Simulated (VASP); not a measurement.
Hf3H4 at 2 levels of theory: results, times and hardware

The system is a crystal of composition Hf3H4. A run at the r²SCAN level (7 atoms, 12×12×4 k mesh) took 7.3 min in VASP, with 1 MPI rank on an AMD EPYC (Zen 5). Every run below took under ten minutes.

Cell: 7 atoms, space group P-3m1, edges of 3.290, 3.290 and 8.245 Å, angles of 90°, 90° and 120°, 11.04 Å³ per atom. Single points with forces and stress, computed with VASP 6.6.1. Settings: a 12×12×4 k mesh; no spin polarisation.

Method  Basis                   Gap (eV)  Pressure (GPa)  Largest force (eV/Å)  Wall time  Hardware
PBE     PAW (H, Hf_pv), 520 eV  none      −0.7            0.004                 80 s       1 MPI rank, Intel Xeon
r²SCAN  PAW (H, Hf_pv), 550 eV  none      −3.0            0.043                 7.3 min    1 MPI rank, AMD EPYC (Zen 5)

No ratio is drawn from the two times, since the runs differ in hardware and settings. The time of r²SCAN includes a first step with PBE, which took 87 s.

Each step of the r²SCAN run was launched with:
    mpirun -np 1 vasp_std > vasp.out

Times are wall-clock times, each measured once on a shared host, where other jobs can slow it. The results hold for the settings shown, and need not be converged.
